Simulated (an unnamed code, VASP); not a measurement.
# The cost of calculations on In4Ga6Sb6As4

The system is an interface cell of composition In4Ga6Sb6As4. A run at the HSE06 level (20 atoms, 4×4×1 k mesh) took 50 s in the unnamed code, on one NVIDIA H100 GPU and 4 threads of an AMD EPYC 7R13 (Zen 3).

Cell: 20 atoms, edges of 4.304, 4.304 and 30.565 Å, angles of 90°. Single points with forces, populations and analysis of states, computed with the unnamed code. Settings: a 4×4×1 k mesh; no spin polarisation. Each run used one NVIDIA H100 GPU and 4 threads of an AMD EPYC 7R13 (Zen 3).

| Method | Basis | Gap (eV) | Largest force (eV/Å) | Wall time |
| --- | --- | --- | --- | --- |
| r²SCAN | PAW, 500 eV | 0.09 | 0.050 | 4.6 s |
| HSE06 | PAW, 420 eV | 0.40 | 0.081 | 50 s |

No cost ratio is given, since the runs differ in settings.

The cell is the same as above. Single points with forces, stress and fields on a grid, computed with VASP 6.6.1. Settings: no spin polarisation.

| Method | Basis | k mesh | Gap (eV) | Largest force (eV/Å) |
| --- | --- | --- | --- | --- |
| PBEsol | PAW (As, Ga_d, In_d, Sb), 400 eV | 6×6×1 | 0.09 | 0.013 |
| r²SCAN | PAW (As, Ga_d, In_d, Sb), 440 eV | 4×4×1 | 0.10 | 0.027 |

The HSE06 run was launched with `dft run in.yaml --threads 4 --pin off --max-ram 42750MiB --runs-dir r --events-out ev --progress --plain --backend cuda --devices 0, --max-vram 37GiB`.

Times are wall-clock times, each measured once on a shared host, where other jobs can slow it. Other jobs may have used the GPU too. The times of the unnamed code are those of a development build of December 2026. Gaps lie between the cell's highest filled and lowest empty level on the k mesh. Results belong to these settings; their convergence is not shown here.
